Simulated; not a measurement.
CH6Sn at 11 levels of theory: results, times and hardware

CH6Sn has 8 atoms, and is taken here as neutral and with spin multiplicity 1. A run at the CCSD(T)/def2-TZVPP level (165 basis functions) finished in 35 s, on 2 threads of an Arm Neoverse V2. Every run below took under a minute.

Neighbour distances: Sn–H 1.77 Å, C–H 1.09 to 1.10 Å. No bond of normal length joins SnH2 and CH4, which come within 2.45 Å. Single points, run with an electronic-structure code. Settings: core potential. Each run used 2 threads of an Arm Neoverse V2.

Method     Basis                       Energy (hartree)  Correlation energy (hartree)  HOMO–LUMO gap (eV)  Wall time  Notes
BLYP-D4    def2-TZVPP (165 functions)  −255.91803        –                             –                   1.2 s
PBE-D4     def2-TZVPP (165 functions)  −255.92165        –                             –                   1.1 s
B97M-V     def2-TZVPP (165 functions)  −255.99448        –                             –                   6.0 s
r²SCAN-D4  def2-TZVPP (165 functions)  −256.03967        –                             –                   2.3 s
B3LYP-D4   def2-TZVPP (165 functions)  −256.08569        –                             –                   1.6 s
PBE0-D4    def2-TZVPP (165 functions)  −255.94107        –                             4.08                1.6 s
ωB97M-V    def2-TZVPP (165 functions)  −255.89745        –                             –                   6.0 s
B2PLYP     def2-TZVPP (165 functions)  −255.73474        –                             –                   3.1 s      5 frozen orbitals
MP2        def2-QZVPP (319 functions)  −255.43835        −0.74714                      –                   11 s       5 frozen orbitals
RPA@PBE    def2-TZVPP (165 functions)  −255.50210        −0.84456                      –                   3.5 s      5 frozen orbitals
CCSD(T)    def2-TZVPP (165 functions)  −255.25280        −0.56563                      –                   35 s       5 frozen orbitals

At the same numerical settings on the same kind of machine, B2PLYP/def2-TZVPP took about 2.7 times as long as PBE-D4/def2-TZVPP, RPA@PBE/def2-TZVPP about 3.1 times and CCSD(T)/def2-TZVPP about 30 times. No ratio to PBE-D4/def2-TZVPP is drawn for MP2/def2-QZVPP, since the runs differ in settings.

The CCSD(T)/def2-TZVPP run was launched with:
    dft run in.yaml --threads 2 --pin off --events-out ev --progress --plain --max-ram 4352MiB

Each time is the wall time of a single run on a host shared with other jobs, which makes it rough. The times of the program are those of a development build of December 2026. Unless noted, its times include a search for a lower state from other starts. The results hold for the settings shown, and need not be converged.
